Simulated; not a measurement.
# AgInTeSe at 3 levels of theory: results, times and hardware

The system is a crystal of composition AgInTeSe. A run at the HSE06 level (8 atoms, 4×4×4 k mesh) took 10 min, on 4 threads of an Arm Neoverse V1.

Cell: 8 atoms, space group I2_12_12_1, edges of 7.621 Å, angles of 131.2°, 130.4° and 72.1°, 31.01 Å³ per atom. Single points with forces, stress and bands on a path, run with an electronic-structure code. Settings: no spin polarisation. Each run used 4 threads of an Arm Neoverse V1.

| Method | Basis | k mesh | Gap (eV) | Pressure (GPa) | Largest force (eV/Å) | Wall time | Notes |
| --- | --- | --- | --- | --- | --- | --- | --- |
| PBE | PAW, 420 eV | 6×6×6 | 0.06 | 1.4 | 0.193 | 68 s | also fields on a grid |
| r²SCAN | PAW, 500 eV | 6×6×6 | 0.46 | 0.0 | 0.004 | 69 s |  |
| HSE06 | PAW, 420 eV | 4×4×4 | 0.92 | 0.1 | 0.117 | 10 min |  |

No ratio to PBE is drawn for r²SCAN or HSE06, since the runs differ in settings.

Starting cell: 8 atoms, space group I2_12_12_1, edges of 7.719 Å, angles of 131.4°, 130.8° and 71.6°, 31.93 Å³ per atom. Relaxation of cell and atoms, run with an electronic-structure code. Settings: plane waves to 500 eV with PAW; a 6×6×6 k mesh; no spin polarisation. r²SCAN took 4.6 min on 4 threads of an Arm Neoverse V1. Result: relaxed volume 31.01 Å³/atom, gap 0.46 eV.

The HSE06 run was launched with `dft run input.yaml --threads 4 --pin off --max-ram 5529MiB --backend cpu --events-out ev --progress --plain --runs-dir out`.

Times are wall-clock times, each measured once on a host shared with other jobs, which makes it rough. The times of the program are those of a development build of December 2026. Gaps are read on the k mesh, which can miss the band edges. The results hold for the settings shown, and need not be converged.
